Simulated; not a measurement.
C6H3BrF2 at 4 levels of theory: results, times and hardware

C6H3BrF2 (SMILES C=CC#CC(Br)=C(F)F) has 12 atoms, and is taken here as neutral and with spin multiplicity 1. A run at the CCSD(T)/def2-SVP level (159 basis functions) needed 78 s, on 4 threads of an Arm Neoverse V2. Every run below took under five minutes.

Neighbour distances: C–Br 1.91 Å, C–F 1.31 Å, C–C 1.23 to 1.41 Å, C–H 1.09 to 1.10 Å. Single points, run with an electronic-structure code. Each run used 4 threads of an Arm Neoverse V2.

Method   Basis                       Energy (hartree)  Correlation energy (hartree)  HOMO–LUMO gap (eV)  Dipole (D)  Wall time  Notes
PBE0     def2-SVPD (231 functions)   −3002.79671       –                             4.84                1.66        8.7 s      also forces
MP2      def2-TZVPP (338 functions)  −3001.98486       −1.69129                      –                   –           14 s       17 frozen orbitals
CCSD(T)  def2-SVP (159 functions)    −3000.91664       −1.44467                      –                   –           78 s       17 frozen orbitals

No ratio to PBE0/def2-SVPD is drawn for MP2/def2-TZVPP or CCSD(T)/def2-SVP, since the runs differ in settings.

Another geometry was used too. Neighbour distances: C–Br 1.91 Å, C–F 1.32 to 1.33 Å, C–C 1.21 to 1.40 Å, C–H 1.08 Å. Single point, computed with an electronic-structure code. Settings: def2-SVP (159 functions); no search from other starts. r²SCAN-D4 took 2.2 s on 4 threads of an Arm Neoverse V2. Result: energy −3003.30417 hartree.

The CCSD(T)/def2-SVP run was launched with:
    dft run input.yaml --threads 4 --pin off --max-ram 7830MiB --events-out events.jsonl --progress --plain --runs-dir runs

Each time is the wall time of a single run on a shared host, where other jobs can slow it. The program was a development build of December 2026, and later builds may differ in speed. Unless noted, its times include a search for a lower state from other starts. Results belong to these settings; their convergence is not shown here.
